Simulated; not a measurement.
# How long does CCSD(T) take for B6H10S?

B6H10S has 17 atoms, and is taken here as neutral and with spin multiplicity 1. A run at the CCSD(T)/def2-SVP level (152 basis functions) finished in 31 s, on 4 threads of an Arm Neoverse V1, building on an earlier run. Every run below took under a minute.

Neighbour distances: B–S 1.84 Å, B–B 1.65 to 1.81 Å, S–H 1.35 Å, B–H 1.20 to 1.37 Å. Single points, run with an electronic-structure code. Settings: no search from other starts; started from an earlier run. Hardware for each run: 4 threads of an Arm Neoverse V1.

| Method | Basis | Energy (hartree) | Correlation energy (hartree) | HOMO–LUMO gap (eV) | Dipole (D) | Wall time | Notes |
| --- | --- | --- | --- | --- | --- | --- | --- |
| LDA | def2-TZVP (283 functions) | −550.26863 | – | 3.84 | – | 2.7 s |  |
| PBE-D4 | def2-TZVP (283 functions) | −552.96692 | – | 3.96 | 1.66 | 5.5 s | also forces |
| r²SCAN-D4 | def2-TZVP (283 functions) | −553.26086 | – | 4.43 | – | 9.0 s |  |
| HSE06-D4 | def2-TZVP (283 functions) | −553.02549 | – | 5.24 | – | 7.0 s |  |
| PBE0-D4 | def2-TZVP (283 functions) | −553.04695 | – | 6.01 | – | 7.0 s |  |
| B2PLYP | def2-TZVP (283 functions) | −553.06014 | – | – | – | 12 s | 11 frozen orbitals |
| MP2 | def2-TZVP (283 functions) | −552.33711 | −0.88189 | – | – | 6.5 s | 11 frozen orbitals |
| CCSD(T) | def2-SVP (152 functions) | −552.02323 | −0.85789 | – | – | 31 s | 11 frozen orbitals |

No ratio to PBE-D4/def2-TZVP is drawn for the higher levels, since the runs differ in settings.

The CCSD(T)/def2-SVP run was launched with `dft run in.yaml --threads 4 --pin off --events-out ev --progress --plain --max-ram 4787MiB`.

Times are wall-clock times, each measured once on a host shared with other jobs, which makes it rough. The program was a development build of December 2026, and later builds may differ in speed. The results hold for the settings shown, and need not be converged.
